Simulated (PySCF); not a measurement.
# How long does PBE0 take for C4H3OPS?

C4H3OPS (SMILES O=Cc1pccs1) has 10 atoms, and is taken here as neutral and with spin multiplicity 1. An NMR calculation at the PBE0/ANO-RCC-VDZP level (121 basis functions) needed 47 s in PySCF, on 1 thread of an Intel Xeon Platinum 8259CL (Cascade Lake). Every run below took under a minute.

Neighbour distances include: C–S 1.71 to 1.74 Å, C–P 1.73 to 1.76 Å, C–O 1.21 Å, C–C 1.36 to 1.44 Å. NMR calculations, run with PySCF 2.14.0 (with in-house routines). Settings: density fitting.

| Method | Basis | Mean C shielding (ppm) | Mean H shielding (ppm) | HOMO–LUMO gap (eV) | Wall time | Hardware | Notes |
| --- | --- | --- | --- | --- | --- | --- | --- |
| B97-D | def2-SVP (121 functions) | 36.7 | 23.21 | 2.60 | 9.7 s | 1 thread, Intel Xeon Platinum 8488C (Sapphire Rapids) |  |
| BP86 | IGLO-II (198 functions) | 18.2 | 23.11 | 2.61 | 37 s | 1 thread, Intel Xeon Platinum 8259CL (Cascade Lake) |  |
| PBE0 | ANO-RCC-VDZP (121 functions) | 19.3 | 22.02 | 4.66 | 47 s | 1 thread, Intel Xeon Platinum 8259CL (Cascade Lake) | continuum solvent, methanol; also field gradients and a triplet excitation |

No ratio to B97-D/def2-SVP is drawn for PBE0/ANO-RCC-VDZP, since the runs differ in hardware and settings.

Times are wall-clock times, each measured once on a shared host, where other jobs can slow it. The results hold for the settings shown, and need not be converged.
